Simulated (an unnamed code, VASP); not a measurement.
# MoSnO5 at 2 levels of theory: results, times and hardware

The system is a crystal of composition MoSnO5. A relaxation of cell and atoms at the r²SCAN+rVV10 level (7 atoms, 8×8×8 k mesh) finished in 3.7 h in VASP, with 1 MPI rank on an AMD EPYC (Zen 5).

Starting cell: 7 atoms, space group Immm, edges of 5.375 Å, angles of 140°, 107.5° and 86.2°, 13.09 Å³ per atom. Relaxation of cell and atoms, run with VASP 6.6.1. Settings: plane waves to 660 eV with PAW (Mo_sv, O, Sn_d); an 8×8×8 k mesh; no spin polarisation. r²SCAN+rVV10 took 3.7 h with 1 MPI rank on an AMD EPYC (Zen 5). Result: relaxed volume 13.04 Å³/atom, gap 0.05 eV.

The time of r²SCAN+rVV10 includes a first relaxation with PBE, which took 47 min.

Starting cell: 7 atoms, space group Immm, edges of 5.318 Å, angles of 139.3°, 106.4° and 87.7°, 12.92 Å³ per atom. Relaxation of cell and atoms, run with the unnamed code. Settings: plane waves to 420 eV with PAW; a 6×6×6 k mesh; no spin polarisation; PBEsol. Result: relaxed volume 13.09 Å³/atom, no gap.

Each step of the r²SCAN+rVV10 run was launched with `mpirun -np 1 vasp_std > vasp.out`.

Times are wall-clock times, each measured once on a shared host, where other jobs can slow it. The unnamed code was a development build of December 2026. Gaps are read on the k mesh, which can miss the band edges. Results belong to these settings; their convergence is not shown here.
